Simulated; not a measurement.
# GaSiH5Cl2: results and run times by method

GaSiH5Cl2 has 9 atoms, and is taken here as neutral and with spin multiplicity 1. A run at the CCSD(T)/def2-TZVPP level (244 basis functions) finished in 70 s, on 8 threads of an Arm Neoverse V1. Every run below took under five minutes.

Neighbour distances: Ga–Cl 2.14 Å, Ga–Si 2.39 Å, Si–H 1.48 to 1.49 Å, H–H 0.75 Å. No bond of normal length joins GaSiH3Cl2 and H2, which come within 2.82 Å. The geometry need not be a minimum. Single points, run with an electronic-structure code. Each one ran with 8 threads of an Arm Neoverse V1.

| Method | Basis | Energy (hartree) | Correlation energy (hartree) | HOMO–LUMO gap (eV) | Wall time | Notes |
| --- | --- | --- | --- | --- | --- | --- |
| LDA | def2-TZVPP (244 functions) | −3130.65885 | – | – | 0.80 s |  |
| PBE-D4 | def2-TZVPP (244 functions) | −3137.05597 | – | – | 1.2 s |  |
| B97M-V | def2-TZVPP (244 functions) | −3137.19840 | – | – | 6.0 s |  |
| r²SCAN-D4 | def2-TZVPP (244 functions) | −3137.78253 | – | – | 2.6 s |  |
| HF | STO-3G (50 functions) | −3098.65740 | – | – | 0.15 s |  |
| B3LYP-D4 | def2-TZVPP (244 functions) | −3138.00146 | – | – | 1.8 s |  |
| PBE0-D4 | def2-TZVPP (244 functions) | −3137.20314 | – | 6.58 | 2.0 s |  |
| ωB97M-V | def2-TZVPP (244 functions) | −3137.69039 | – | – | 5.5 s |  |
| PBE-QIDH | def2-TZVPP (244 functions) | −3136.61006 | – | – | 3.0 s | 24 frozen orbitals |
| MP2 | def2-QZVPP (449 functions) | −3135.34896 | −1.05000 | – | 11 s | 24 frozen orbitals |
| RPA@PBE | def2-TZVPP (244 functions) | −3135.43372 | −1.28255 | – | 2.5 s | 24 frozen orbitals |
| CCSD(T) | def2-TZVPP (244 functions) | −3135.06562 | −0.84140 | – | 70 s | 24 frozen orbitals |

With matching settings and hardware, PBE-QIDH/def2-TZVPP took about 2.5 times as long as PBE-D4/def2-TZVPP, RPA@PBE/def2-TZVPP about 2.1 times and CCSD(T)/def2-TZVPP about 58 times. No ratio to PBE-D4/def2-TZVPP is drawn for MP2/def2-QZVPP, since the runs differ in settings.

The CCSD(T)/def2-TZVPP run was launched with `dft run in.yaml --threads 8 --pin off --events-out ev --progress --plain --max-ram 19148MiB`.

Times are wall-clock times, each measured once on a shared host, where other jobs can slow it. The times of the program are those of a development build of December 2026. Unless noted, its times include a search for a lower state from other starts. Results belong to these settings; their convergence is not shown here.
